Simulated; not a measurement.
Si2O2 at 6 levels of theory: results, times and hardware

Si2O2 has 4 atoms, and is taken here with a charge of −1 and with spin multiplicity 2. A run at the CCSD(T)/def2-TZVPPD level (176 basis functions) needed 37 s, on 4 threads of an Arm Neoverse V1, building on an earlier run. Every run below took under a minute.

Neighbour distances: Si–Si 2.50 Å, Si–O 1.54 Å. Single points, computed with an electronic-structure code. Settings: unrestricted; no search from other starts; started from an earlier run. Hardware for each run: 4 threads of an Arm Neoverse V1.

Method      Basis                        Energy (hartree)  Correlation energy (hartree)  Wall time  Notes
PBE-D4      def2-TZVPD (166 functions)   −729.16002        –                             2.1 s      also forces
revPBE-D4   def2-TZVPD (166 functions)   −729.44367        –                             1.9 s
r²SCAN-D4   def2-TZVPD (166 functions)   −729.46703        –                             4.1 s
PBE0-D4     def2-TZVPD (166 functions)   −729.18270        –                             4.2 s
r²SCANh-D4  def2-TZVPD (166 functions)   −729.44705        –                             4.8 s
CCSD(T)     def2-TZVPPD (176 functions)  −728.43912        −0.74233                      37 s       12 frozen orbitals

No ratio to PBE-D4/def2-TZVPD is drawn for the higher levels, since the runs differ in settings. The highest filled level lies above zero in at least one run, where the extra charge is then held only by the finite basis. ⟨S²⟩ of the unrestricted determinant reaches 1.05, against 0.75 for a pure spin state. The T1 diagnostic reaches 0.049, so coupled cluster is less dependable here than usual.

The CCSD(T)/def2-TZVPPD run was launched with:
    dft run in.yaml --threads 4 --pin off --events-out ev --progress --plain --max-ram 3916MiB

Times are wall-clock times, each measured once on a shared host, where other jobs can slow it. The times of the program are those of a development build of December 2026. Results belong to these settings; their convergence is not shown here.
